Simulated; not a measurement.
# Timings for C3H9AlO3: PBE, CCSD(T) and more

C3H9AlO3 has 16 atoms, and is taken here as neutral and with spin multiplicity 1. A run at the CCSD(T)/def2-TZVP level (266 basis functions) finished in 4.6 min, on 8 threads of an AMD EPYC 7R43 (Zen 3). Every run below took under five minutes.

Neighbour distances: Al–O 1.70 to 1.71 Å, C–C 1.42 to 1.49 Å, O–H 0.96 Å, C–H 1.09 to 1.10 Å. No bond of normal length joins AlH2O3, C3H6 and H, which come within 1.27 Å. The geometry comes from a search for a transition state. Single points, run with an electronic-structure code. Hardware for each run: 8 threads of an AMD EPYC 7R43 (Zen 3).

| Method | Basis | Energy (hartree) | Dipole (D) | Wall time | Notes |
| --- | --- | --- | --- | --- | --- |
| LDA | def2-TZVPP | −584.29358 | 0.77 | 2.6 s | also forces |
| PBE-D4 | def2-TZVPP | −587.54529 | 0.78 | 3.7 s | also forces |
| B97M-V | def2-TZVPP | −587.94311 | 0.92 | 10 s | also forces |
| r²SCAN-D4 | def2-TZVPP | −587.86918 | 0.84 | 5.1 s | also forces |
| B3LYP-D4 | def2-TZVPP | −588.12280 | 0.90 | 6.0 s | also forces |
| PBE0-D4 | def2-TZVPP | −587.57372 | 0.89 | 6.3 s | also forces |
| ωB97M-V | def2-TZVPP | −587.92118 | 0.93 | 11 s | also forces |
| PBE-QIDH | def2-TZVPP | −587.43074 | – | 7.7 s |  |
| MP2 | def2-TZVPP | −586.90406 | – | 6.8 s |  |
| CCSD(T) | def2-TZVP (266 functions) | −586.95966 | – | 4.6 min |  |

On like hardware and at like settings, r²SCAN-D4/def2-TZVPP took about 1.4 times as long as PBE-D4/def2-TZVPP, and ωB97M-V/def2-TZVPP about 2.9 times. No ratio to PBE-D4/def2-TZVPP is drawn for PBE-QIDH/def2-TZVPP, MP2/def2-TZVPP or CCSD(T)/def2-TZVP, since the runs differ in settings.

The CCSD(T)/def2-TZVP run was launched with `dft run input.yaml --threads 8 --pin off --max-ram 18432MiB --backend cpu --events-out ev --progress --plain --runs-dir out`.

Times are wall-clock times, each measured once on a host shared with other jobs, which makes it rough. The times of the program are those of a development build of December 2026. Unless noted, its times include a search for a lower state from other starts. Results belong to these settings; their convergence is not shown here.
